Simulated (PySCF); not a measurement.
# Timings for C2H7ClOSi2: PBE, B3LYP and more

C2H7ClOSi2 (SMILES O[SiH2]C=C[SiH2]Cl) has 13 atoms, and is taken here as neutral and with spin multiplicity 1. An NMR calculation at the B3LYP/pcSseg-1 level (158 basis functions) finished in 7.7 s in PySCF, on 1 thread of an AMD EPYC 9R45 (Zen 5).

Neighbour distances include: Si–Cl 2.07 Å, Si–O 1.67 Å, Si–C 1.86 to 1.87 Å, C–C 1.34 Å. NMR calculations, computed with PySCF 2.14.0 (with in-house routines). Settings: pcSseg-1 (158 functions); density fitting. Each run used 1 thread of an AMD EPYC 9R45 (Zen 5).
- BP86: 12 s; mean C shielding 24.8 ppm, mean H shielding 26.07 ppm, HOMO–LUMO gap 5.00 eV
- PBE: 12 s; mean C shielding 24.9 ppm, mean H shielding 25.98 ppm, HOMO–LUMO gap 4.99 eV
- B3LYP: 7.7 s; mean C shielding 21.8 ppm, mean H shielding 26.35 ppm, HOMO–LUMO gap 6.67 eV
- PBE0: 7.5 s; mean C shielding 27.1 ppm, mean H shielding 26.14 ppm, HOMO–LUMO gap 7.08 eV
- WP04: 7.9 s; mean C shielding 17.9 ppm, mean H shielding 26.98 ppm, HOMO–LUMO gap 6.13 eV

At the same numerical settings on the same kind of machine, PBE0 took about 0.61 times as long as PBE. A ratio under one can come from fewer iterations or a quieter host.

Times are wall-clock times, each measured once on a shared host, where other jobs can slow it. The results hold for the settings shown, and need not be converged.
